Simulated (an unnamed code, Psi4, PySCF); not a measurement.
# The cost of calculations on C2H7N

C2H7N has 10 atoms, and is taken here as neutral and with spin multiplicity 1. A run at the CCSDT(Q)/cc-pVTZ level (188 basis functions) needed 4.1 min in the unnamed code, on one NVIDIA H100 GPU and 5 threads of an AMD EPYC 7R13 (Zen 3).

Neighbour distances: C–N 1.46 Å, C–C 1.53 Å, N–H 1.02 Å, C–H 1.09 Å. Single points, run with the unnamed code.

| Method | Basis | Energy (hartree) | Correlation energy (hartree) | HOMO–LUMO gap (eV) | Wall time | Hardware | Notes |
| --- | --- | --- | --- | --- | --- | --- | --- |
| BLYP | cc-pVQZ (375 functions) | −135.16360 | – | – | 12 s | 1 × NVIDIA H100 + 2 threads, AMD EPYC 7R13 (Zen 3) |  |
| PBE | cc-pVQZ (375 functions) | −135.04850 | – | 5.43 | 14 s | 1 × NVIDIA H100 + 2 threads, AMD EPYC 7R13 (Zen 3) |  |
| r²SCAN | cc-pVQZ (375 functions) | −135.14783 | – | – | 15 s | 1 × NVIDIA H100 + 2 threads, AMD EPYC 7R13 (Zen 3) |  |
| HF | cc-pVQZ (375 functions) | −134.31320 | – | – | 15 s | 1 thread, AMD EPYC 7R13 (Zen 3) | unrestricted |
| B3LYP | cc-pVQZ (375 functions) | −135.24321 | – | – | 16 s | 1 × NVIDIA H100 + 2 threads, AMD EPYC 7R13 (Zen 3) |  |
| PBE0 | cc-pVQZ (375 functions) | −135.06807 | – | 7.67 | 18 s | 1 × NVIDIA H100 + 2 threads, AMD EPYC 7R13 (Zen 3) |  |
| ωB97M-V | cc-pVQZ (375 functions) | −135.15480 | – | 11.31 | 15 s | 1 × NVIDIA H100 + 2 threads, AMD EPYC 7R13 (Zen 3) |  |
| B2PLYP | cc-pVQZ (375 functions) | −135.11942 | – | – | 16 s | 1 × NVIDIA H100 + 2 threads, AMD EPYC 7R13 (Zen 3) | 3 frozen orbitals |
| RPA@PBE | cc-pVQZ (375 functions) | −135.32182 | −1.03820 | – | 17 s | 1 × NVIDIA H100 + 2 threads, AMD EPYC 7R13 (Zen 3) | 3 frozen orbitals |
| MRCISD+Q(8,8) | 6-31G (41 functions) | −134.52579 | – | – | 45 s | 1 thread, AMD EPYC 7R13 (Zen 3) | frozen core |
| CCSD(T) | cc-pVQZ (375 functions) | −134.98187 | −0.66867 | – | 21 s | 1 × NVIDIA H100 + 2 threads, AMD EPYC 7R13 (Zen 3) | 3 frozen orbitals |
| BCCD(T) | cc-pVQZ (375 functions) | −134.98200 | −0.66879 | – | 22 s | 1 × NVIDIA H100 + 2 threads, AMD EPYC 7R13 (Zen 3) | 3 frozen orbitals |
| CCSDT(Q) | cc-pVTZ (188 functions) | −134.94075 | −0.63728 | – | 4.1 min | 1 × NVIDIA H100 + 5 threads, AMD EPYC 7R13 (Zen 3) | 3 frozen orbitals |
| CCSDTQ | STO-3G (22 functions) | −132.81581 | −0.20142 | – | 35 s | 1 thread, AMD EPYC 7R13 (Zen 3) | 3 frozen orbitals |

No ratio to PBE/cc-pVQZ is drawn for the higher levels, because of different hardware or settings or a GPU on a shared host. A busy host probably lengthened several of these runs.

Another geometry was used too. Neighbour distances: C–N 1.45 Å, C–C 1.52 Å, N–H 1.01 Å, C–H 1.09 Å. Single points, computed with PySCF 2.14.0.

| Method | Basis | Energy (hartree) | Correlation energy (hartree) | HOMO–LUMO gap (eV) | Dipole (D) | Notes |
| --- | --- | --- | --- | --- | --- | --- |
| PBE | cc-pVDZ (77 functions) | −134.98408 | – | 5.96 | 1.09 |  |
| r²SCAN | cc-pVDZ (77 functions) | −135.08917 | – | 7.05 | 1.16 |  |
| PBE0 | cc-pVDZ (77 functions) | −135.01106 | – | 8.45 | 1.18 |  |
| B2PLYP | cc-pVDZ (77 functions) | −135.01521 | – | – | – | 3 frozen orbitals |
| MP2 | 6-31+G* (68 functions) | −134.68074 | −0.42993 | – | – | 3 frozen orbitals; also forces |
| G₀W₀@BLYP | def2-SVP (77 functions) | – | – | 12.10 | – |  |
| CCSD(T) | cc-pVDZ (77 functions) | −134.78746 | −0.52504 | – | – | 3 frozen orbitals |

The GW gap is that between quasiparticle levels.

The geometry is the same as just above. Single points, computed with Psi4 1.11. Settings: cc-pVDZ (77 functions).

| Method | Energy (hartree) | Correlation energy (hartree) | HOMO–LUMO gap (eV) | Dipole (D) | Notes |
| --- | --- | --- | --- | --- | --- |
| PBE | −134.98408 | – | 5.96 | 1.09 | also forces |
| r²SCAN | −135.08918 | – | 7.05 | 1.16 | also forces |
| HF | −134.26242 | – | 15.33 | 1.30 | also forces |
| B3LYP | −135.17616 | – | 7.79 | 1.14 | also forces |
| B2PLYP | −135.01519 | – | – | – | 3 frozen orbitals; density fitting for correlation |
| MP2 | −134.73084 | −0.46842 | – | – | 3 frozen orbitals |
| MP3 | −134.76810 | −0.50568 | – | – | 3 frozen orbitals |
| CCSD | −134.77412 | −0.51170 | – | – | 3 frozen orbitals |

MP2 gives 92 % of the correlation energy of CCSD.

Neighbour distances at the start: C–N 1.46 Å, C–C 1.53 Å, N–H 1.03 Å, C–H 1.11 to 1.12 Å. Geometry optimisations, computed with the unnamed code.

| Method | Basis | Energy (hartree) | Dipole (D) | Wall time | Hardware | Notes |
| --- | --- | --- | --- | --- | --- | --- |
| PBE-D4 | def2-SVP (77 functions) | −134.88724 | 1.27 | 26 s | 2 threads, AMD EPYC (Zen 3) |  |
| r²SCAN-D4 | def2-TZVPP (191 functions) | −135.14236 | 1.26 | 10 s | 4 threads, Intel Xeon Platinum 8375C (Ice Lake) |  |
| B3LYP-D4 | def2-TZVPP (191 functions) | −135.24359 | 1.25 | 9.9 s | 4 threads, Intel Xeon Platinum 8375C (Ice Lake) |  |
| B2PLYP | def2-TZVPP (191 functions) | −135.10253 | – | 2.2 min | 4 threads, Intel Xeon at 2.5 GHz (Skylake/Cascade Lake) | 3 frozen orbitals |

No ratio to PBE-D4/def2-SVP is drawn for r²SCAN-D4/def2-TZVPP, B3LYP-D4/def2-TZVPP or B2PLYP/def2-TZVPP, since the runs differ in hardware and settings.

The CCSDT(Q)/cc-pVTZ run was launched with `dft run in.yaml --threads 5 --pin off --events-out ev --progress --plain --max-ram 130560MiB --backend cuda --devices 0, --max-vram 75GiB`.

Each time is the wall time of a single run on a shared host, where other jobs can slow it. Other jobs may have used the GPU too. The unnamed code was a development build of December 2026, and later builds may differ in speed. Unless noted, its times include a search for a lower state from other starts. Results belong to these settings; their convergence is not shown here.
